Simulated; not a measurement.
# What LDA and r²SCAN cost for Ti16CuN14

The system is a supercell of composition Ti16CuN14. A run at the r²SCAN level (31 atoms, 3×3×3 k mesh) needed 13 s, on 8 threads of an AMD EPYC 9R45 (Zen 5). Every run below took under a minute.

Cell: 31 atoms, edges of 7.355 Å, angles of 109.5°, 9.88 Å³ per atom. Single points with forces, run with an electronic-structure code. Settings: a 3×3×3 k mesh; no spin polarisation. Each one ran with 8 threads of an AMD EPYC 9R45 (Zen 5).
- LDA (plane waves to 420 eV with PAW (an earlier set)): 5.8 s; no gap, largest force 0.363 eV/Å
- PBEsol (plane waves to 420 eV with PAW (an earlier set)): 5.8 s; no gap, largest force 0.185 eV/Å
- r²SCAN (plane waves to 500 eV with PAW (an earlier set)): 13 s; no gap, largest force 0.218 eV/Å

No ratio to LDA is drawn for r²SCAN, since the runs differ in settings.

The r²SCAN run was launched with `dft run input.yaml --threads 8 --pin off --max-ram 19783MiB --backend cpu --events-out ev --progress --plain --runs-dir out`.

Times are wall-clock times, each measured once on a host shared with other jobs, which makes it rough. The times of the program are those of a development build of December 2026. Results belong to these settings; their convergence is not shown here.
